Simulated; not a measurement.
The cost of calculations on NiCu3O3

The system is a crystal of composition NiCu3O3. A run at the r²SCAN level (7 atoms, 10×10×4 k mesh) took 83 s, on 1 thread of an Intel Xeon 6975P-C (Granite Rapids).

Cell: 7 atoms, space group P4/mmm, edges of 2.947, 2.947 and 8.286 Å, angles of 90°, 10.28 Å³ per atom. Single points with forces, stress and populations, computed with an electronic-structure code. Settings: spin-polarised. Hardware for each run: 1 thread of an Intel Xeon 6975P-C (Granite Rapids).

Method  Basis        k mesh   Gap (eV)  Pressure (GPa)  Largest force (eV/Å)  Net moment (μB)  Wall time
PBE     PAW, 420 eV  8×8×4    none      0.1             0.014                 1.81             26 s
r²SCAN  PAW, 500 eV  10×10×4  none      −5.6            0.332                 2.27             83 s

No cost ratio is given, since the runs differ in settings.

The r²SCAN run was launched with:
    dft run input.yaml --threads 1 --pin off --max-ram 2560MiB --backend cpu --events-out ev --progress --plain --runs-dir out

Each time is the wall time of a single run on a shared host, where other jobs can slow it. The times of the program are those of a development build of December 2026. With spin, its times can include a search for a lower state. Some runs may not have reached the lowest state. Results belong to these settings; their convergence is not shown here.
